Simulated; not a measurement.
# Al32SO47: results and run times by method

The system is a supercell of composition Al32SO47 with a charge of −1 per cell. A run at the HSE06 level (80 atoms, 1×1×1 k mesh) finished in 63 s, on 8 threads of an Intel Xeon 6975P-C (Granite Rapids), building on an earlier run.

Cell: 80 atoms, edges of 10.361 Å, angles of 55.3°, 8.76 Å³ per atom. Single points with forces, run with an electronic-structure code. Settings: a 1×1×1 k mesh; spin-polarised; total moment held. Each run used 8 threads of an Intel Xeon 6975P-C (Granite Rapids).
- PBE (plane waves to 420 eV with PAW (an earlier set); started from an earlier run): 2.5 s; gap 0.05 eV, largest force 0.019 eV/Å, net moment 1.00 μB
- r²SCAN (plane waves to 500 eV with PAW (an earlier set)): 10 s; gap 0.06 eV, largest force 0.128 eV/Å, net moment 1.00 μB
- HSE06 (plane waves to 420 eV with PAW (an earlier set); started from an earlier run; also populations, field gradients and analysis of states): 63 s; gap 0.36 eV, largest force 0.163 eV/Å, net moment 1.00 μB

No ratio to PBE is drawn for r²SCAN or HSE06, since the runs differ in settings. The gap is 0.31 eV wider with HSE06 than with PBE. At one k point in this cell, the results of HSE06 may be off.

The HSE06 run was launched with `dft run input.yaml --threads 8 --pin off --max-ram 18841MiB --backend cpu --events-out ev --progress --plain --runs-dir out`.

Times are wall-clock times, each measured once on a host shared with other jobs, which makes it rough. The program was a development build of December 2026, and later builds may differ in speed. With spin, its times can include a search for a lower state. Gaps lie between the cell's highest filled and lowest empty level on the k mesh. The 1×1×1 mesh is coarse, and a denser one would cost more. The results hold for the settings shown, and need not be converged.
